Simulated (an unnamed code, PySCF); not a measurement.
# Timings for C3H2Cl3F: r²SCAN, CCSD(T) and more

C3H2Cl3F (SMILES C=C(Cl)C(F)(Cl)Cl) has 9 atoms, and is taken here as neutral and with spin multiplicity 1. A run at the CCSD(T)/def2-SVP level (120 basis functions) needed 20 s in the unnamed code, on 2 threads of an Intel Xeon at 2.7 GHz.

Neighbour distances: C–Cl 1.74 to 1.80 Å, C–F 1.35 Å, C–C 1.34 to 1.52 Å, C–H 1.10 Å. Single points, run with the unnamed code. Each one ran with 2 threads of an Intel Xeon at 2.7 GHz.

| Method | Basis | Energy (hartree) | Correlation energy (hartree) | Wall time | Notes |
| --- | --- | --- | --- | --- | --- |
| MP2 | def2-TZVPP (278 functions) | −1594.07741 | −1.30127 | 14 s | 19 frozen orbitals |
| CCSD(T) | def2-SVP (120 functions) | −1593.11735 | −1.07349 | 20 s | 19 frozen orbitals |

No cost ratio is given, since the runs differ in settings.

Another geometry was used too. Neighbour distances: C–Cl 1.72 to 1.78 Å, C–F 1.35 Å, C–C 1.32 to 1.50 Å, C–H 1.07 to 1.08 Å. Single point, run with PySCF 2.14.0 (with in-house routines). Settings: def2-SVP (120 functions); density fitting; continuum solvent, chloroform. B3LYP result: energy −1595.36664 hartree, HOMO–LUMO gap 6.49 eV, dipole 2.07 D.

Another geometry was used too. Neighbour distances: C–Cl 1.72 to 1.79 Å, C–F 1.35 Å, C–C 1.32 to 1.50 Å, C–H 1.07 to 1.08 Å. Single point, run with the unnamed code. Settings: def2-SVP (120 functions); no search from other starts. r²SCAN-D4 took 2.5 s on 2 threads of an Intel Xeon at 2.7 GHz. Result: energy −1595.13808 hartree.

The CCSD(T)/def2-SVP run was launched with `dft run input.yaml --threads 2 --pin off --max-ram 4350MiB --events-out events.jsonl --progress --plain --runs-dir runs`.

Each time is the wall time of a single run on a host shared with other jobs, which makes it rough. The unnamed code was a development build of December 2026, and later builds may differ in speed. Unless noted, its times include a search for a lower state from other starts. Results belong to these settings; their convergence is not shown here.
